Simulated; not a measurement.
# C2H3BrCuF at 2 levels of theory: results, times and hardware

C2H3BrCuF (SMILES C[C+](F)[Cu-][Br]) has 8 atoms, and is taken here as neutral and with spin multiplicity 3, which need not be its ground state. A run at the PBE0/def2-TZVPD level (246 basis functions) took 86 s, on 2 threads of an Arm Neoverse V1. Every run below took under five minutes.

Neighbour distances include: Cu–Br 2.23 Å, Cu–C 1.85 Å, C–F 1.30 Å, C–C 1.47 Å. Single point, run with an electronic-structure code. Settings: def2-TZVPD (246 functions); unrestricted. PBE0 took 86 s on 2 threads of an Arm Neoverse V1. Result: energy −4391.82755 hartree.

Another geometry was used too. Neighbour distances include: Cu–Br 2.19 Å, Cu–C 1.87 Å, C–F 1.34 Å, C–C 1.48 Å. Single point, run with an electronic-structure code. Settings: def2-SVP (120 functions); unrestricted; no search from other starts. r²SCAN-D4 took 12 s on 2 threads of an Arm Neoverse V1. Result: energy −4391.69612 hartree.

The PBE0/def2-TZVPD run was launched with `dft run input.yaml --threads 2 --pin off --max-ram 4350MiB --events-out events.jsonl --progress --plain --runs-dir runs`.

Times are wall-clock times, each measured once on a host shared with other jobs, which makes it rough. The times of the program are those of a development build of December 2026. Unless noted, its times include a search for a lower state from other starts. Results belong to these settings; their convergence is not shown here.
